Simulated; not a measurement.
# What PBE and CCSD(T) cost for B4H4

B4H4 has 8 atoms, and is taken here as neutral and with spin multiplicity 1. A run at the CCSD(T)/def2-TZVPPD level (216 basis functions) needed 30 s, on 4 threads of an Arm Neoverse V1, building on an earlier run. Every run below took under a minute.

Neighbour distances: B–B 1.63 to 1.85 Å, B–H 1.20 Å. Single points, computed with an electronic-structure code. Settings: no search from other starts; started from an earlier run. Hardware for each run: 4 threads of an Arm Neoverse V1.

| Method | Basis | Energy (hartree) | Correlation energy (hartree) | HOMO–LUMO gap (eV) | Wall time | Notes |
| --- | --- | --- | --- | --- | --- | --- |
| PBE-D4 | def2-TZVPD (184 functions) | −101.54440 | – | 1.91 | 1.2 s |  |
| r²SCAN-D4 | def2-TZVPD (184 functions) | −101.63976 | – | 2.18 | 2.5 s |  |
| PBE0-D4 | def2-TZVPD (184 functions) | −101.56531 | – | 3.87 | 1.5 s |  |
| CCSD(T) | def2-TZVPPD (216 functions) | −101.42774 | −0.49168 | – | 30 s | 4 frozen orbitals |

No ratio to PBE-D4/def2-TZVPD is drawn for r²SCAN-D4/def2-TZVPD, PBE0-D4/def2-TZVPD or CCSD(T)/def2-TZVPPD, because of different settings or a start from an earlier run.

The CCSD(T)/def2-TZVPPD run was launched with `dft run in.yaml --threads 4 --pin off --events-out ev --progress --plain --max-ram 3916MiB`.

Each time is the wall time of a single run on a host shared with other jobs, which makes it rough. The times of the program are those of a development build of December 2026. Results belong to these settings; their convergence is not shown here.
